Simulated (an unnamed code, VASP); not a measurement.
# Timings for InAl3As3P: PBEsol, HSE06 and more

The system is an interface cell of composition InAl3As3P. A run at the HSE06 level (8 atoms, 4×3×2 k mesh) took 26 min in VASP, with 1 MPI rank on an Intel Xeon.

Cell: 8 atoms, edges of 4.012, 5.674 and 8.126 Å, angles of 90°. Single points with forces and stress, computed with VASP 6.6.1. Settings: no spin polarisation.
- PBEsol (plane waves to 400 eV with PAW (Al, As, In_d, P); 6×4×3 mesh): 2.0 min with 1 MPI rank on an Intel Xeon Platinum 8481C (Sapphire Rapids); gap 1.25 eV, largest force 0.020 eV/Å
- r²SCAN (plane waves to 440 eV with PAW (Al, As, In_d, P); 4×3×2 mesh): 5.4 min with 1 MPI rank on an Intel Xeon Platinum 8481C (Sapphire Rapids); gap 1.69 eV, largest force 0.103 eV/Å
- HSE06 (plane waves to 400 eV with PAW (Al, As, In_d, P); 4×3×2 mesh): 26 min with 1 MPI rank on an Intel Xeon; gap 2.01 eV, largest force 0.055 eV/Å

No ratio to PBEsol is drawn for r²SCAN or HSE06, since the runs differ in hardware or settings. The times of r²SCAN and HSE06 include a first step with PBE, which took 75 s and 28 s.

Another structure of this composition: 8 atoms, edges of 4.156, 5.878 and 7.952 Å, angles of 90°. Single point with forces, populations and analysis of states, computed with the unnamed code. Settings: plane waves to 420 eV with PAW; a 4×3×2 k mesh; no spin polarisation. HSE06 result: gap 1.84 eV, largest force 0.059 eV/Å.

Each step of the HSE06 (VASP) run was launched with `mpirun -np 1 vasp_std > vasp.out`.

Times are wall-clock times, each measured once on a shared host, where other jobs can slow it. Gaps lie between the cell's highest filled and lowest empty level on the k mesh. Results belong to these settings; their convergence is not shown here.
